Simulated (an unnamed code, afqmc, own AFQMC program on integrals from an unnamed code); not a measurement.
# How long does AFQMC/CISD take for CH3MgO2?

CH3MgO2 has 7 atoms, and is taken here as neutral and with spin multiplicity 2. A run at the AFQMC/CISD/def2-TZVP level (143 basis functions) took 5.8 min in afqmc, on one NVIDIA H100 GPU and 2 threads of an AMD EPYC 7R13 (Zen 3), building on an earlier run.

Neighbour distances include: Mg–O 1.76 to 1.88 Å, Mg–C 2.36 Å, C–O 1.33 Å, O–H 0.95 Å. Single points, run with the unnamed code. Settings: unrestricted.

| Method | Basis | Energy (hartree) | Correlation energy (hartree) | Hardware | Notes |
| --- | --- | --- | --- | --- | --- |
| PBE | def2-TZVP (143 functions) | −390.20018 | – | 1 thread, AMD EPYC 7R13 (Zen 3) |  |
| r²SCAN | def2-TZVP (143 functions) | −390.41597 | – | 1 thread, AMD EPYC 7R13 (Zen 3) |  |
| B3LYP | def2-TZVP (143 functions) | −390.56197 | – | 1 thread, AMD EPYC 7R13 (Zen 3) |  |
| PBE0 | def2-TZVP (143 functions) | −390.21927 | – | 1 thread, AMD EPYC 7R13 (Zen 3) |  |
| ωB97M-V | def2-TZVP (143 functions) | −390.45920 | – | 1 thread, AMD EPYC 7R13 (Zen 3) |  |
| B2PLYP | def2-TZVP (143 functions) | −390.28999 | – | 1 thread, AMD EPYC 7R13 (Zen 3) | 8 frozen orbitals |
| CCSD(T) | def2-TZVPP (167 functions) | −389.76741 | −0.70974 | 1 × NVIDIA H100 + 1 thread, AMD EPYC 7R13 (Zen 3) | 8 frozen orbitals |
| CCSD(T) | def2-QZVPP (324 functions) | −389.83765 | −0.76040 | 1 × NVIDIA H100 + 1 thread, AMD EPYC 7R13 (Zen 3) | 8 frozen orbitals |

No ratio to PBE/def2-TZVP is drawn for the higher levels, because of different hardware or settings or searches for a lower state.

The geometry is the same as above. Single point, run with afqmc (an in-house AFQMC program). Settings: def2-TZVP (143 functions); unrestricted; 21 correlated electrons; integrals made beforehand. AFQMC/CISD (phaseless, with the CISD trial state; statistical error 0.46 millihartree; time includes a release of the constraint) took 5.8 min on one NVIDIA H100 GPU and 2 threads of an AMD EPYC 7R13 (Zen 3). Result: energy −389.75873 hartree.

Neighbour distances at the start include: Mg–O 1.96 to 2.00 Å, Mg–C 2.65 Å, C–O 1.33 Å, O–H 1.03 Å. Geometry optimisation, run with the unnamed code. Settings: def2-SVP (75 functions); unrestricted; PBE0 on one NVIDIA H100 GPU and 1 thread of an AMD EPYC 7R13 (Zen 3). Result: energy −389.91927 hartree, dipole 1.64 D.

The AFQMC/CISD/def2-TZVP run was launched with `afqmc ham --method phaseless --trial cisd --walkers 500 --populations 10 --least-time 60 --time-step 0.005 --steps-per-block 50 --equilibration-blocks 28 --max-blocks 4000 --target-error 0.00028 --factor-cut 1e-05 --start spin_pure --seed 5691 --release-times 0.24,0.51,0.99,1.5 --release-step 0.03 --release-every 4 --taylor-order 6`.

Times are wall-clock times, each measured once on a shared host, where other jobs can slow it. Other jobs may have used the GPU too. The unnamed code was a development build of December 2026. Results belong to these settings; their convergence is not shown here.
